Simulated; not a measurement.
# Timings for CH6FNOSi: LDA, CCSD(T) and more

CH6FNOSi (SMILES NC(O)[SiH2]F) has 11 atoms, and is taken here as neutral and with spin multiplicity 1. A run at the CCSD(T)/def2-TZVPP level (250 basis functions) took 79 s, on 4 threads of an Intel Xeon at 2.8 GHz. Every run below took under five minutes.

Neighbour distances include: Si–F 1.61 Å, Si–C 1.89 Å, C–O 1.41 Å, C–N 1.45 Å. Single points, run with an electronic-structure code. Each run used 4 threads of an Intel Xeon at 2.8 GHz.

| Method | Basis | Energy (hartree) | Correlation energy (hartree) | HOMO–LUMO gap (eV) | Dipole (D) | Wall time | Notes |
| --- | --- | --- | --- | --- | --- | --- | --- |
| LDA | def2-TZVPP (250 functions) | −558.04198 | – | 4.81 | – | 1.1 s |  |
| revPBE-D4 | def2-TZVPP (250 functions) | −561.07692 | – | 5.00 | – | 1.5 s |  |
| B97M-V | def2-TZVPP (250 functions) | −561.06051 | – | 5.57 | – | 5.5 s |  |
| r²SCAN-D4 | def2-TZVPP (250 functions) | −561.04839 | – | 5.66 | 2.30 | 3.3 s | also forces |
| HSE06-D4 | def2-TZVPP (250 functions) | −560.78274 | – | 6.44 | – | 2.4 s |  |
| PBE0-D4 | def2-TZVPP (250 functions) | −560.80244 | – | 7.22 | – | 2.1 s |  |
| r²SCANh-D4 | def2-TZVPP (250 functions) | −561.03221 | – | 6.48 | – | 3.2 s |  |
| PBE-QIDH | def2-TZVPP (250 functions) | −560.67879 | – | – | – | 4.0 s | 9 frozen orbitals |
| MP2 | def2-QZVPP (478 functions) | −560.32744 | −1.07936 | – | – | 15 s | 9 frozen orbitals |
| RPA@PBE | def2-TZVPP (250 functions) | −560.75350 | −1.59116 | – | – | 3.8 s | 9 frozen orbitals |
| CCSD(T) | def2-TZVPP (250 functions) | −560.29307 | −1.06734 | – | – | 79 s | 9 frozen orbitals |

At the same numerical settings on the same kind of machine, PBE-QIDH/def2-TZVPP took about 3.8 times as long as LDA/def2-TZVPP, RPA@PBE/def2-TZVPP about 3.6 times and CCSD(T)/def2-TZVPP about 75 times. No ratio to LDA/def2-TZVPP is drawn for r²SCAN-D4/def2-TZVPP or MP2/def2-QZVPP, since the runs differ in settings.

The CCSD(T)/def2-TZVPP run was launched with `dft run in.yaml --threads 4 --pin off --events-out ev --progress --plain --max-ram 10444MiB`.

Each time is the wall time of a single run on a host shared with other jobs, which makes it rough. The program was a development build of December 2026, and later builds may differ in speed. Unless noted, its times include a search for a lower state from other starts. Results belong to these settings; their convergence is not shown here.
